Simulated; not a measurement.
CH2ClSi2 at 3 levels of theory: results, times and hardware

CH2ClSi2 has 6 atoms, and is taken here as neutral and with spin multiplicity 2. A run at the CCSD(T)/def2-SVP level (78 basis functions) took 9.9 s, on 1 thread of an Arm Neoverse V1. Every run below took under a minute.

Neighbour distances: Si–Cl 2.40 Å, Si–Si 2.61 Å, Si–C 1.92 Å, C–H 1.10 Å. Single points, computed with an electronic-structure code. Settings: unrestricted. Each one ran with 1 thread of an Arm Neoverse V1.

Method   Basis                       Energy (hartree)  Correlation energy (hartree)  Dipole (D)  Wall time  Notes
PBE0     def2-TZVPD (187 functions)  −1078.05503       –                             1.72        20 s       also forces
MP2      def2-TZVPP (185 functions)  −1076.94312       −0.55427                      –           13 s       16 frozen orbitals
CCSD(T)  def2-SVP (78 functions)     −1076.47438       −0.48963                      –           9.9 s      16 frozen orbitals

No ratio to PBE0/def2-TZVPD is drawn for MP2/def2-TZVPP or CCSD(T)/def2-SVP, since the runs differ in settings.

The CCSD(T)/def2-SVP run was launched with:
    dft run input.yaml --threads 1 --pin off --max-ram 2610MiB --events-out events.jsonl --progress --plain --runs-dir runs

Each time is the wall time of a single run on a host shared with other jobs, which makes it rough. The program was a development build of December 2026, and later builds may differ in speed. Unless noted, its times include a search for a lower state from other starts. The results hold for the settings shown, and need not be converged.
